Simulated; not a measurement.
BeGa: results and run times by method

BeGa has 2 atoms, and is taken here with a charge of +1 and with spin multiplicity 5, which need not be its ground state. A run at the full CI/x2c-TZVPPall level (67 basis functions) needed 16 s, on 1 thread of an Arm Neoverse V2.

Neighbour distances: Be–Ga 2.69 Å. Single points, computed with an electronic-structure code. Hardware for each run: 1 thread of an Arm Neoverse V2.

Method    Basis                        Energy (hartree)  Correlation energy (hartree)  Wall time  Notes
PBE       aug-cc-pVTZ (105 functions)  −1938.73200       –                             14 s       unrestricted
r²SCAN    aug-cc-pVTZ (105 functions)  −1939.04779       –                             36 s       unrestricted; also forces
HF        aug-cc-pVTZ (105 functions)  −1937.46784       –                             6.0 s      unrestricted
B3LYP     aug-cc-pVTZ (105 functions)  −1939.10498       –                             20 s       unrestricted
PBE0      aug-cc-pVTZ (105 functions)  −1938.78423       –                             21 s       unrestricted; also forces
ωB97X-V   aug-cc-pVTZ (105 functions)  −1938.86363       –                             40 s       unrestricted
PBE-QIDH  aug-cc-pVTZ (105 functions)  −1938.39372       –                             17 s       15 frozen orbitals; unrestricted
MP2       def2-SVP (41 functions)      −1937.34148       −0.18545                      2.6 s      no frozen orbitals; restricted open-shell; also forces
RPA@PBE   aug-cc-pVTZ (105 functions)  −1937.54726       −0.11549                      20 s       15 frozen orbitals; unrestricted
CCSD(T)   aug-cc-pVTZ (105 functions)  −1937.48643       −0.01855                      53 s       15 frozen orbitals; unrestricted; also forces
CCSDT     cc-pVDZ (41 functions)       −1937.40852       −0.01617                      7.5 s      15 frozen orbitals; unrestricted
CCSDT(Q)  aug-cc-pVTZ (105 functions)  −1937.48658       −0.01870                      2.1 min    15 frozen orbitals; unrestricted
full CI   x2c-TZVPPall (67 functions)  −1956.39164       –                             16 s       15 frozen orbitals; restricted open-shell; also forces

No ratio to PBE/aug-cc-pVTZ is drawn for the higher levels, because of different settings or searches for a lower state. CCSDT(Q)/aug-cc-pVTZ lies 0.15 millihartree below CCSD(T)/aug-cc-pVTZ.

The full CI/x2c-TZVPPall run was launched with:
    dft run in.yaml --threads 1 --pin off --events-out ev --progress --plain --max-ram 2393MiB

Each time is the wall time of a single run on a shared host, where other jobs can slow it. The times of the program are those of a development build of December 2026. Unless noted, its times include a search for a lower state from other starts. Results belong to these settings; their convergence is not shown here.
